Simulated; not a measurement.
# How long does PBE0 take for Li7?

Li7 has 7 atoms, and is taken here as neutral and with spin multiplicity 2. A run at the PBE0/def2-TZVPD level (119 basis functions) finished in 4.2 s, on 4 threads of an Arm Neoverse V2. Every run below took under ten seconds.

Neighbour distances: Li–Li 2.90 to 3.02 Å. Single points, run with an electronic-structure code. Settings: def2-TZVPD (119 functions); unrestricted. Each one ran with 4 threads of an Arm Neoverse V2.

| Method | Energy (hartree) | Wall time | Notes |
| --- | --- | --- | --- |
| PBE | −52.46061 | 1.8 s | no search from other starts; started from an earlier run |
| r²SCAN | −52.57478 | 9.0 s | no search from other starts; started from an earlier run |
| PBE0 | −52.48674 | 4.2 s |  |

No ratio to PBE is drawn for r²SCAN or PBE0, because of different settings or a start from an earlier run.

The PBE0 run was launched with `dft run in.yaml --threads 4 --pin off --events-out ev --progress --plain --max-ram 3916MiB`.

Times are wall-clock times, each measured once on a shared host, where other jobs can slow it. The times of the program are those of a development build of December 2026. Unless noted, its times include a search for a lower state from other starts. Results belong to these settings; their convergence is not shown here.
